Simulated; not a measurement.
# How long does r²SCAN take for SnGeH2O?

SnGeH2O has 5 atoms, and is taken here with a charge of +1 and with spin multiplicity 2. A run at the r²SCAN-D4/def2-SVP level (82 basis functions) finished in 4.2 s, on 1 thread of an Intel Xeon at 2.7 GHz. Every run below took under ten seconds.

Neighbour distances: Sn–Ge 2.72 Å, Sn–O 2.41 Å, Ge–O 1.87 Å, O–H 0.96 Å. No bond of normal length joins SnGeHO and H, which come within 2.05 Å. Single points, computed with an electronic-structure code. Settings: unrestricted. Hardware for each run: 1 thread of an Intel Xeon at 2.7 GHz.

| Method | Basis | Energy (hartree) | Wall time | Notes |
| --- | --- | --- | --- | --- |
| r²SCAN-D4 | def2-SVP (82 functions) | −2367.17593 | 4.2 s | no search from other starts; core potential |
| HF | STO-3G (52 functions) | −8089.80084 | 3.9 s |  |

No ratio is drawn from the two times, since the runs differ in settings.

The r²SCAN-D4/def2-SVP run was launched with `dft run input.yaml --threads 1 --pin off --max-ram 2610MiB --events-out events.jsonl --progress --plain --runs-dir runs`.

Times are wall-clock times, each measured once on a host shared with other jobs, which makes it rough. The program was a development build of December 2026, and later builds may differ in speed. Unless noted, its times include a search for a lower state from other starts. The results hold for the settings shown, and need not be converged.
